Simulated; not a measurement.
# CH6NSbTe: results and run times by method

CH6NSbTe has 10 atoms, and is taken here with a charge of −1 and with spin multiplicity 2. A run at the HSE06-D3(BJ)-ATM/def2-SVPD level (155 basis functions) finished in 10 s, on 4 threads of an Arm Neoverse V2. Every run below took under a minute.

Neighbour distances include: Sb–Te 2.76 Å, C–Sb 2.22 Å, C–N 1.43 Å, Te–H 1.66 Å. Single point, run with an electronic-structure code. Settings: def2-SVPD (155 functions); unrestricted; core potential. HSE06-D3(BJ)-ATM took 10 s on 4 threads of an Arm Neoverse V2. Result: energy −604.57867 hartree.

Another geometry was used too. Neighbour distances include: Sb–Te 2.83 Å, C–Sb 2.28 Å, C–N 1.45 Å, Te–H 1.68 Å. The geometry need not be a minimum. Single point with forces, computed with an electronic-structure code. Settings: def2-TZVP (198 functions); unrestricted; core potential. revPBE-D3(BJ) took 6.5 s on 4 threads of an Arm Neoverse V2. Result: energy −604.87735 hartree.

The HSE06-D3(BJ)-ATM/def2-SVPD run was launched with `dft run in.yaml --threads 4 --pin off --events-out ev --progress --plain --max-ram 10444MiB`.

Times are wall-clock times, each measured once on a host shared with other jobs, which makes it rough. The times of the program are those of a development build of December 2026. Unless noted, its times include a search for a lower state from other starts. Results belong to these settings; their convergence is not shown here.
